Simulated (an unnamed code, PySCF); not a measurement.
# What PBE and CCSD(T) cost for CH6BNO2

CH6BNO2 has 11 atoms, and is taken here as neutral and with spin multiplicity 1. A run at the CCSD(T)/def2-TZVPP level (239 basis functions) needed 44 s in the unnamed code, on 8 threads of a virtual AMD Turin.

Neighbour distances include: B–O 1.37 to 1.38 Å, C–N 1.44 Å, B–N 1.41 Å, O–H 0.96 Å. The geometry need not be a minimum. Single points, computed with the unnamed code. Each one ran with 8 threads of a virtual AMD Turin.

| Method | Basis | Energy (hartree) | Correlation energy (hartree) | HOMO–LUMO gap (eV) | Wall time | Notes |
| --- | --- | --- | --- | --- | --- | --- |
| LDA | def2-TZVPP (239 functions) | −269.84523 | – | – | 1.1 s |  |
| PBE-D4 | def2-TZVPP (239 functions) | −271.71078 | – | – | 1.5 s |  |
| B97M-V | def2-TZVPP (239 functions) | −271.98556 | – | – | 3.2 s |  |
| r²SCAN-D4 | def2-TZVPP (239 functions) | −271.88574 | – | – | 2.0 s |  |
| B3LYP-D4 | def2-TZVPP (239 functions) | −272.05148 | – | – | 1.5 s |  |
| PBE0-D4 | def2-TZVPP (239 functions) | −271.72753 | – | 7.66 | 1.9 s |  |
| ωB97M-V | def2-TZVPP (239 functions) | −271.93163 | – | – | 2.9 s |  |
| PBE-QIDH | def2-TZVPP (239 functions) | −271.68814 | – | – | 2.8 s | 5 frozen orbitals |
| MP2 | def2-QZVPP (465 functions) | −271.53844 | −1.03416 | – | 9.5 s | 5 frozen orbitals |
| RPA@PBE | def2-TZVPP (239 functions) | −271.95518 | −1.51555 | – | 2.6 s | 5 frozen orbitals |
| CCSD(T) | def2-TZVPP (239 functions) | −271.51588 | −1.02480 | – | 44 s | 5 frozen orbitals |

On like hardware and at like settings, PBE-QIDH/def2-TZVPP took about 1.9 times as long as PBE-D4/def2-TZVPP, RPA@PBE/def2-TZVPP about 1.8 times and CCSD(T)/def2-TZVPP about 30 times. No ratio to PBE-D4/def2-TZVPP is drawn for MP2/def2-QZVPP, since the runs differ in settings.

Another geometry was used too. Neighbour distances include: C–N 1.44 Å, B–O 1.37 to 1.38 Å, B–N 1.42 Å, O–H 0.96 Å. NMR calculations, computed with PySCF 2.14.0 (with in-house routines). Settings: pcSseg-2 (264 functions); density fitting. Each run used 1 thread of an Arm Neoverse N1.

| Method | Mean C shielding (ppm) | Mean H shielding (ppm) | HOMO–LUMO gap (eV) |
| --- | --- | --- | --- |
| PBE | 148.7 | 28.89 | 5.01 |
| B3LYP | 149.0 | 29.09 | 6.61 |

The CCSD(T)/def2-TZVPP run was launched with `dft run in.yaml --threads 8 --pin off --events-out ev --progress --plain --max-ram 19148MiB`.

Times are wall-clock times, each measured once on a host shared with other jobs, which makes it rough. The unnamed code was a development build of December 2026, and later builds may differ in speed. Unless noted, its times include a search for a lower state from other starts. The results hold for the settings shown, and need not be converged.
